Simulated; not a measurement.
The cost of calculations on InSiNH4

InSiNH4 (SMILES [SiH3][NH][In]) has 7 atoms, and is taken here as neutral and with spin multiplicity 3, which need not be its ground state. A run at the PBE0/def2-TZVPD level (172 basis functions) finished in 51 s, on 1 thread of an AMD EPYC (Zen 3). Every run below took under a minute.

Neighbour distances: In–N 2.14 Å, Si–N 1.73 Å, Si–H 1.50 Å, N–H 1.02 Å. Single point, run with an electronic-structure code. Settings: def2-TZVPD (172 functions); unrestricted; core potential. PBE0 took 51 s on 1 thread of an AMD EPYC (Zen 3). Result: energy −536.55767 hartree.

Another geometry was used too. Neighbour distances: In–N 2.14 Å, Si–N 1.71 Å, Si–H 1.48 to 1.49 Å, N–H 1.01 Å. Single point, run with an electronic-structure code. Settings: def2-SVP (78 functions); unrestricted; no search from other starts; core potential. r²SCAN-D4 took 11 s on 1 thread of an AMD EPYC (Zen 3). Result: energy −536.58146 hartree.

The PBE0/def2-TZVPD run was launched with:
    dft run input.yaml --threads 1 --pin off --max-ram 2610MiB --events-out events.jsonl --progress --plain --runs-dir runs

Each time is the wall time of a single run on a shared host, where other jobs can slow it. The times of the program are those of a development build of December 2026. Unless noted, its times include a search for a lower state from other starts. Results belong to these settings; their convergence is not shown here.
